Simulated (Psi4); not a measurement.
# What PBE and CCSD(T) cost for SiNH3Cl

SiNH3Cl (SMILES [NH][SiH2]Cl) has 6 atoms, and is taken here as neutral and with spin multiplicity 2. A run at the CCSD(T)/cc-pVDZ level (65 basis functions) finished in 20 s in Psi4, on 1 thread of an Intel Xeon 6975P-C (Granite Rapids).

Neighbour distances: Si–Cl 2.04 Å, Si–N 1.74 Å, Si–H 1.48 Å, N–H 1.02 Å. Single points, run with Psi4 1.11. Settings: unrestricted.

| Method | Basis | Energy (hartree) | Correlation energy (hartree) | Dipole (D) | Wall time | Hardware | Notes |
| --- | --- | --- | --- | --- | --- | --- | --- |
| PBE | 6-311+G** (100 functions) | −805.86237 | – | 2.82 | 17 s | 1 thread, Intel Xeon 6975P-C (Granite Rapids) |  |
| r²SCAN | 6-311+G** (100 functions) | −806.18503 | – | 2.88 | 42 s | 1 thread, Intel Xeon 6975P-C (Granite Rapids) | also forces |
| HF | def2-SVP (65 functions) | −804.36630 | – | 2.84 | 2.7 s | 1 thread, Intel Xeon 6975P-C (Granite Rapids) |  |
| B3LYP | def2-SVP (65 functions) | −805.98944 | – | 2.47 | 11 s | 1 thread, Intel Xeon 6975P-C (Granite Rapids) |  |
| PBE0-2 | def2-TZVP (123 functions) | −808.71584 | – | – | 26 s | 1 thread, Intel Xeon 6975P-C (Granite Rapids) | 11 frozen orbitals; ZORA; density fitting for correlation |
| MP2 | def2-TZVP (123 functions) | −805.39205 | −0.68972 | – | 6.6 s | 1 thread, AMD EPYC 7R43 (Zen 3) | no frozen orbitals; density fitting; density fitting for correlation |

No ratio to PBE/6-311+G** is drawn for the higher levels, since the runs differ in hardware or settings.

Another geometry was used too. Neighbour distances: Si–Cl 2.05 Å, Si–N 1.75 Å, Si–H 1.48 Å, N–H 1.02 Å. Single point, computed with Psi4 1.11. Settings: cc-pVDZ (65 functions); unrestricted. CCSD(T) (11 frozen orbitals) took 20 s on 1 thread of an Intel Xeon 6975P-C (Granite Rapids). Result: energy −805.06847 hartree, correlation energy −0.41568 hartree.

The CCSD(T)/cc-pVDZ run was launched with `psi4 -i job.inp -o job.out -n 1`.

Each time is the wall time of a single run on a host shared with other jobs, which makes it rough. The results hold for the settings shown, and need not be converged.
